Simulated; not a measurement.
# The cost of calculations on TaGe

The system is a crystal of composition TaGe. A run at the r²SCAN level (4 atoms, 10×10×6 k mesh) needed 10 s, on 1 thread of an Intel Xeon Gold 6455B (Sapphire Rapids). Every run below took under a minute.

Cell: 4 atoms, space group P4/nmm, edges of 3.508, 3.508 and 5.541 Å, angles of 90°, 17.04 Å³ per atom. Single points with forces and stress, computed with an electronic-structure code. Settings: a 10×10×6 k mesh; no spin polarisation. Hardware for each run: 1 thread of an Intel Xeon Gold 6455B (Sapphire Rapids).

| Method | Basis | Gap (eV) | Pressure (GPa) | Largest force (eV/Å) | Wall time | Notes |
| --- | --- | --- | --- | --- | --- | --- |
| PBE | PAW, 420 eV | none | 0.0 | 0.002 | 51 s | also bands on a path, DOS, Bader charges, populations and fields on a grid |
| r²SCAN | PAW, 500 eV | none | −3.3 | 0.103 | 10 s |  |

No ratio is drawn from the two times, since the runs differ in settings.

The r²SCAN run was launched with `dft run input.yaml --threads 1 --pin off --max-ram 2560MiB --backend cpu --events-out ev --progress --plain --runs-dir out`.

Each time is the wall time of a single run on a shared host, where other jobs can slow it. The program was a development build of December 2026, and later builds may differ in speed. The results hold for the settings shown, and need not be converged.
